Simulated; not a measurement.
# The cost of calculations on C4H4F4O

C4H4F4O (SMILES CC(O)=C(F)C(F)(F)F) has 13 atoms, and is taken here as neutral and with spin multiplicity 1. A run at the CCSD(T)/def2-SVP level (146 basis functions) finished in 1.7 min, on 2 threads of an Arm Neoverse V2. Every run below took under five minutes.

Neighbour distances include: C–F 1.33 to 1.34 Å, C–O 1.35 Å, C–C 1.34 to 1.50 Å, O–H 0.96 Å. Single points, run with an electronic-structure code. Each run used 2 threads of an Arm Neoverse V2.
- MP2 (def2-TZVPP, 335 functions; 9 frozen orbitals): 16 s; energy −628.52811 hartree, correlation energy −1.86461 hartree
- CCSD(T) (def2-SVP, 146 functions; 9 frozen orbitals): 1.7 min; energy −627.41982 hartree, correlation energy −1.52134 hartree

No cost ratio is given, since the runs differ in settings.

Another geometry was used too. Neighbour distances include: C–F 1.33 to 1.37 Å, C–O 1.34 Å, C–C 1.34 to 1.50 Å, O–H 0.97 Å. Single point, computed with an electronic-structure code. Settings: def2-SVP (146 functions); no search from other starts. r²SCAN-D4 took 3.3 s on 2 threads of an Arm Neoverse V2. Result: energy −628.64309 hartree, HOMO–LUMO gap 5.20 eV.

The CCSD(T)/def2-SVP run was launched with `dft run input.yaml --threads 2 --pin off --max-ram 5220MiB --events-out events.jsonl --progress --plain --runs-dir runs`.

Each time is the wall time of a single run on a host shared with other jobs, which makes it rough. The times of the program are those of a development build of December 2026. Unless noted, its times include a search for a lower state from other starts. The results hold for the settings shown, and need not be converged.
